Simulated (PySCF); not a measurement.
C5H9O at 2 levels of theory: results, times and hardware

C5H9O (SMILES CC(C)=C(C)[O-]) has 15 atoms, and is taken here with a charge of −1 and with spin multiplicity 1. An NMR calculation at the PBE0/pcSseg-1 level (147 basis functions) finished in 12 s in PySCF, on 1 thread of an Arm Neoverse V2. Every run below took under a minute.

Neighbour distances: C–O 1.27 Å, C–C 1.39 to 1.54 Å, C–H 1.10 to 1.12 Å. NMR calculation, computed with PySCF 2.14.0 (with in-house routines). Settings: pcSseg-1 (147 functions); density fitting. PBE0 took 12 s on 1 thread of an Arm Neoverse V2. Result: mean C shielding 124.4 ppm, mean H shielding 29.66 ppm, HOMO–LUMO gap 4.84 eV.

The geometry is the same as above. Single point, run with PySCF 2.14.0 (with in-house routines). Settings: ma-def2-TZVP (264 functions); density fitting. ωB97X-D3(BJ) took 20 s on 1 thread of an Arm Neoverse V2. Result: energy −271.40342 hartree, HOMO–LUMO gap 5.80 eV.

Each time is the wall time of a single run on a shared host, where other jobs can slow it. The results hold for the settings shown, and need not be converged.
